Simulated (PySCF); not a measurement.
# C7H11N at 2 levels of theory: results, times and hardware

C7H11N (SMILES C=CCC(C)CC#N) has 19 atoms, and is taken here as neutral and with spin multiplicity 1. An NMR calculation at the PBE0/pcSseg-1 level (191 basis functions) took 37 s in PySCF, on 1 thread of an Arm Neoverse V1. Every run below took under a minute.

Neighbour distances: C–N 1.14 Å, C–C 1.32 to 1.54 Å, C–H 1.08 to 1.10 Å. NMR calculations, run with PySCF 2.14.0 (with in-house routines). Settings: pcSseg-1 (191 functions); density fitting. Hardware for each run: 1 thread of an Arm Neoverse V1.

| Method | Mean C shielding (ppm) | Mean H shielding (ppm) | HOMO–LUMO gap (eV) | Wall time | Notes |
| --- | --- | --- | --- | --- | --- |
| B97-2 | 113.8 | 28.94 | 7.57 | 28 s |  |
| PBE0 | 113.2 | 28.82 | 7.88 | 37 s | also field gradients and fields on a grid |

No ratio is drawn from the two times, since the runs differ in settings.

Each time is the wall time of a single run on a host shared with other jobs, which makes it rough. Results belong to these settings; their convergence is not shown here.
